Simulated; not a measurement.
C2H9AlSe: results and run times by method

C2H9AlSe has 13 atoms, and is taken here with a charge of +1 and with spin multiplicity 2. A run at the B2GP-PLYP/def2-SVPD level (177 basis functions) finished in 44 s, on 4 threads of an Arm Neoverse V1.

Neighbour distances include: Al–Se 2.72 Å, Al–C 1.97 Å, Se–H 1.47 Å, Al–H 1.61 Å. Single point, run with an electronic-structure code. Settings: def2-TZVPD (255 functions); unrestricted. PBE0 took 1.7 min on 2 threads of an Arm Neoverse V1. Result: energy −2724.81218 hartree.

Another geometry was used too. Neighbour distances include: Al–Se 2.71 Å, Al–C 1.97 Å, Se–H 1.47 Å, Al–H 1.60 Å. Single point with forces, run with an electronic-structure code. Settings: def2-SVPD (177 functions); unrestricted. B2GP-PLYP (16 frozen orbitals) took 44 s on 4 threads of an Arm Neoverse V1. Result: energy −2724.03402 hartree.

The B2GP-PLYP/def2-SVPD run was launched with:
    dft run in.yaml --threads 4 --pin off --events-out ev --progress --plain --max-ram 10444MiB

Each time is the wall time of a single run on a shared host, where other jobs can slow it. The times of the program are those of a development build of December 2026. Unless noted, its times include a search for a lower state from other starts. The results hold for the settings shown, and need not be converged.
